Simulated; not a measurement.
# C3H5Cl at 2 levels of theory: results, times and hardware

C3H5Cl has 9 atoms, and is taken here with a charge of −1 and with spin multiplicity 2. A run at the B2GP-PLYP/def2-mTZVP level (94 basis functions) finished in 4.7 s, on 4 threads of an Arm Neoverse V2.

Neighbour distances: C–Cl 1.72 Å, C–C 1.32 to 1.49 Å, C–H 1.08 to 1.09 Å. Single point with forces, computed with an electronic-structure code. Settings: 6-31G* (70 functions); unrestricted. B97M-V took 6.0 s on 4 threads of an Intel Xeon Platinum 8488C (Sapphire Rapids). Result: energy −577.26712 hartree.

Neighbour distances: C–Cl 1.72 Å, C–C 1.32 to 1.49 Å, C–H 1.08 to 1.09 Å. Single point with forces, run with an electronic-structure code. Settings: def2-mTZVP (94 functions); unrestricted. B2GP-PLYP (8 frozen orbitals) took 4.7 s on 4 threads of an Arm Neoverse V2. Result: energy −577.08457 hartree.

The B2GP-PLYP/def2-mTZVP run was launched with `dft run in.yaml --threads 4 --pin off --events-out ev --progress --plain --max-ram 10444MiB`.

Each time is the wall time of a single run on a host shared with other jobs, which makes it rough. The times of the program are those of a development build of December 2026. Unless noted, its times include a search for a lower state from other starts. Results belong to these settings; their convergence is not shown here.
